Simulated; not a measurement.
# The cost of calculations on CH6GeOSi

CH6GeOSi (SMILES C[SiH3].[O+]#[Ge-]) has 10 atoms, and is taken here as neutral and with spin multiplicity 1. A run at the r²SCAN-D4/def2-SVP level (108 basis functions) needed 1.6 s, on 2 threads of an Intel Xeon at 2.7 GHz. Every run below took under ten seconds.

Neighbour distances: Ge–O 1.58 Å, Si–C 1.89 Å, Si–H 1.47 to 1.48 Å, C–H 1.09 Å. No bond of normal length joins CH6Si and GeO, which come within 2.72 Å. Single points, run with an electronic-structure code. Each run used 2 threads of an Intel Xeon at 2.7 GHz.
- r²SCAN-D4 (def2-SVP, 108 functions; no search from other starts): 1.6 s; energy −2482.88700 hartree
- HF (STO-3G, 43 functions): 0.43 s; energy −2452.06184 hartree

No cost ratio is given, since the runs differ in settings.

The r²SCAN-D4/def2-SVP run was launched with `dft run input.yaml --threads 2 --pin off --max-ram 4350MiB --events-out events.jsonl --progress --plain --runs-dir runs`.

Each time is the wall time of a single run on a host shared with other jobs, which makes it rough. The program was a development build of December 2026, and later builds may differ in speed. Unless noted, its times include a search for a lower state from other starts. The results hold for the settings shown, and need not be converged.
